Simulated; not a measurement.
CuB6 at 7 levels of theory: results, times and hardware

CuB6 has 7 atoms, and is taken here with a charge of −1 and with spin multiplicity 1. A run at the RPA@PBE/def2-TZVPD level (270 basis functions) needed 11 s, on 4 threads of an Arm Neoverse V2, building on an earlier run.

Neighbour distances: Cu–B 1.98 to 2.06 Å, B–B 1.64 to 1.94 Å. Single points, run with an electronic-structure code. Settings: no search from other starts. Each one ran with 4 threads of an Arm Neoverse V2.

Method      Basis                       Energy (hartree)  Correlation energy (hartree)  HOMO–LUMO gap (eV)  Wall time  Notes
PBE-D4      def2-TZVPD (270 functions)  −1789.02379       –                             1.20                5.5 s      started from an earlier run; also forces
r²SCAN-D4   def2-TZVPD (270 functions)  −1789.37134       –                             1.44                10 s       started from an earlier run
HF          STO-3G (48 functions)       −1765.96338       –                             6.67                0.45 s
HSE06-D4    def2-TZVPD (270 functions)  −1788.99562       –                             1.98                7.0 s      started from an earlier run
PBE0-D4     def2-TZVPD (270 functions)  −1789.00804       –                             2.70                7.0 s      started from an earlier run
r²SCAN0-D4  def2-TZVPD (270 functions)  −1789.27814       –                             2.85                12 s       started from an earlier run
RPA@PBE     def2-TZVPD (270 functions)  −1788.22484       −1.64389                      –                   11 s       15 frozen orbitals; started from an earlier run

No ratio to PBE-D4/def2-TZVPD is drawn for the higher levels, since the runs differ in settings. The highest filled level lies above zero in at least one run, where the extra charge is then held only by the finite basis.

The RPA@PBE/def2-TZVPD run was launched with:
    dft run in.yaml --threads 4 --pin off --events-out ev --progress --plain --max-ram 4787MiB

Each time is the wall time of a single run on a host shared with other jobs, which makes it rough. The times of the program are those of a development build of December 2026. Results belong to these settings; their convergence is not shown here.
